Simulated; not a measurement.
# CAlOTe: results and run times by method

CAlOTe (SMILES C1#[Te+2][Al-3][O]1) has 4 atoms, and is taken here with a charge of −1 and with spin multiplicity 1. A run at the r²SCAN-D4/def2-SVPD level (102 basis functions) needed 3.3 s, on 1 thread of an Arm Neoverse V2. Every run below took under ten seconds.

Neighbour distances: Al–Te 2.71 Å, C–Te 2.18 Å, Al–O 1.82 Å, C–O 1.34 Å. Single points, computed with an electronic-structure code. Each one ran with 1 thread of an Arm Neoverse V2.

| Method | Basis | Energy (hartree) | Wall time | Notes |
| --- | --- | --- | --- | --- |
| r²SCAN-D4 | def2-SVPD (102 functions) | −623.66773 | 3.3 s | no search from other starts; core potential |
| HF | STO-3G (46 functions) | −6897.23184 | 0.46 s |  |

No ratio is drawn from the two times, since the runs differ in settings.

The r²SCAN-D4/def2-SVPD run was launched with `dft run input.yaml --threads 1 --pin off --max-ram 2610MiB --events-out events.jsonl --progress --plain --runs-dir runs`.

Times are wall-clock times, each measured once on a host shared with other jobs, which makes it rough. The times of the program are those of a development build of December 2026. Unless noted, its times include a search for a lower state from other starts. Results belong to these settings; their convergence is not shown here.
